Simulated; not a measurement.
# GaH4SeO2 at 2 levels of theory: results, times and hardware

GaH4SeO2 (SMILES [OH][Ga]([OH2+])[SeH]) has 8 atoms, and is taken here with a charge of +1 and with spin multiplicity 3, which need not be its ground state. A run at the PBE0/def2-TZVPD level (227 basis functions) needed 41 s, on 2 threads of an Arm Neoverse N1.

Neighbour distances: Ga–Se 2.26 Å, Ga–O 1.74 to 1.97 Å, Se–H 1.48 Å, O–H 0.97 Å. Single point, computed with an electronic-structure code. Settings: def2-TZVPD (227 functions); unrestricted. PBE0 took 41 s on 2 threads of an Arm Neoverse N1. Result: energy −4478.31253 hartree.

Another geometry was used too. Neighbour distances: Ga–Se 2.32 Å, Ga–O 1.72 to 2.09 Å, Se–H 1.46 Å, O–H 0.96 to 0.97 Å. Single point, run with an electronic-structure code. Settings: def2-SVP (112 functions); unrestricted; no search from other starts. r²SCAN-D4 took 7.8 s on 2 threads of an Arm Neoverse N1. Result: energy −4478.20583 hartree.

The PBE0/def2-TZVPD run was launched with `dft run input.yaml --threads 2 --pin off --max-ram 4350MiB --events-out events.jsonl --progress --plain --runs-dir runs`.

Each time is the wall time of a single run on a host shared with other jobs, which makes it rough. The times of the program are those of a development build of December 2026. Unless noted, its times include a search for a lower state from other starts. Results belong to these settings; their convergence is not shown here.
